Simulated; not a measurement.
# The cost of calculations on AgSi63

The system is a supercell of composition AgSi63 with a charge of +2 per cell. A run at the HSE06 level (64 atoms, 1×1×1 shifted k mesh) took 36 s, on one NVIDIA GB300 GPU and 8 threads of an Arm Neoverse V2. Every run below took under a minute.

Cell: 64 atoms, edges of 10.866 Å, angles of 90°, 20.04 Å³ per atom. Single points with forces, populations and analysis of states, run with an electronic-structure code. Settings: a 1×1×1 shifted k mesh; spin-polarised; symmetry off. Each run used one NVIDIA GB300 GPU and 8 threads of an Arm Neoverse V2.

| Method | Basis | Gap (eV) | Largest force (eV/Å) | Net moment (μB) | Wall time |
| --- | --- | --- | --- | --- | --- |
| r²SCAN | PAW, 500 eV | 0.55 | 0.225 | 1.00 | 8.3 s |
| HSE06 | PAW, 420 eV | – | 0.391 | – | 36 s |

No ratio is drawn from the two times, since the runs differ in settings. At one k point in this cell, the results of HSE06 may be off.

The HSE06 run was launched with `dft run in.yaml --threads 8 --pin off --max-ram 118750MiB --runs-dir r --events-out ev --progress --plain --backend cuda --devices 0,`.

Times are wall-clock times, each measured once on a host shared with other jobs, which makes it rough. Other jobs may have used the GPU too. The times of the program are those of a development build of December 2026. With spin, its times can include a search for a lower state. Gaps lie between the cell's highest filled and lowest empty level on the k mesh. The results hold for the settings shown, and need not be converged.
